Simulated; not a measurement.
# How long does r²SCAN take for Tl2S3?

The system is a crystal of composition Tl2S3. A run at the r²SCAN level (5 atoms, 10×10×10 k mesh) took 49 s, on 1 thread of an Arm Neoverse V2. Every run below took under five minutes.

Cell: 5 atoms, space group I4/mmm, edges of 6.506 Å, angles of 136.2°, 136.2° and 63.7°, 26.07 Å³ per atom. Single points with forces and stress, run with an electronic-structure code. Settings: a 10×10×10 k mesh; no spin polarisation. Each one ran with 1 thread of an Arm Neoverse V2.
- PBE (plane waves to 420 eV with PAW; also bands on a path, DOS, Bader charges and populations): 90 s; no gap, pressure 0.0 GPa, largest force 0.001 eV/Å
- r²SCAN (plane waves to 500 eV with PAW): 49 s; no gap, pressure −1.0 GPa, largest force 0.033 eV/Å

No cost ratio is given, since the runs differ in settings.

The r²SCAN run was launched with `dft run input.yaml --threads 1 --pin off --max-ram 2560MiB --backend cpu --events-out ev --progress --plain --runs-dir out`.

Each time is the wall time of a single run on a shared host, where other jobs can slow it. The program was a development build of December 2026, and later builds may differ in speed. Results belong to these settings; their convergence is not shown here.
